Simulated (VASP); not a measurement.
# The cost of calculations on NaP2H5O6

The system is a periodic cell of composition NaP2H5O6. A run at the r²SCAN level (28 atoms, 4×4×2 k mesh) finished in 32 min in VASP, with 1 MPI rank on an Intel Xeon Platinum 8488C (Sapphire Rapids).

Cell: 28 atoms, space group Cc, edges of 6.024, 6.024 and 9.889 Å, angles of 90.7°, 90.7° and 59.4°, 11.03 Å³ per atom. Single points with forces, stress and field gradients, run with VASP 6.6.1. Settings: plane waves to 520 eV with PAW (H, Na_pv, O, P); a 4×4×2 k mesh; no spin polarisation.

| Method | Gap (eV) | Pressure (GPa) | Largest force (eV/Å) | Wall time | Hardware |
| --- | --- | --- | --- | --- | --- |
| PBE-D3(BJ) | 6.12 | −1.7 | 0.128 | 7.9 min | 1 MPI rank, Intel Xeon Platinum 8375C (Ice Lake) |
| r²SCAN | 6.68 | −4.5 | 0.615 | 32 min | 1 MPI rank, Intel Xeon Platinum 8488C (Sapphire Rapids) |

No ratio is drawn from the two times, since the runs differ in hardware and settings. From PBE-D3(BJ) to r²SCAN the gap goes from 6.12 to 6.68 eV. The time of r²SCAN includes a first step with PBE, which took 8.4 min.

Each step of the r²SCAN run was launched with `mpirun -np 1 vasp_std > vasp.out`.

Each time is the wall time of a single run on a shared host, where other jobs can slow it. Gaps are read on the k mesh, which can miss the band edges. The results hold for the settings shown, and need not be converged.
